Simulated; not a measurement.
# What HF and r²SCAN cost for GaB2SiH4Cl

GaB2SiH4Cl has 9 atoms, and is taken here as neutral and with spin multiplicity 1. A run at the r²SCAN-D4/def2-SVP level (116 basis functions) took 2.3 s, on 2 threads of an Intel Xeon Platinum 8259CL (Cascade Lake). Every run below took under ten seconds.

Neighbour distances include: Ga–Cl 2.15 Å, Ga–B 2.08 Å, B–Si 1.87 to 1.91 Å, Si–H 1.52 Å. Single points, computed with an electronic-structure code. Hardware for each run: 2 threads of an Intel Xeon Platinum 8259CL (Cascade Lake).
- r²SCAN-D4 (def2-SVP, 116 functions; no search from other starts): 2.3 s; energy −2726.00167 hartree, HOMO–LUMO gap 1.89 eV
- HF (STO-3G, 50 functions): 0.59 s; energy −2692.05608 hartree

No cost ratio is given, since the runs differ in settings.

The r²SCAN-D4/def2-SVP run was launched with `dft run input.yaml --threads 2 --pin off --max-ram 4350MiB --events-out events.jsonl --progress --plain --runs-dir runs`.

Each time is the wall time of a single run on a shared host, where other jobs can slow it. The times of the program are those of a development build of December 2026. Unless noted, its times include a search for a lower state from other starts. Results belong to these settings; their convergence is not shown here.
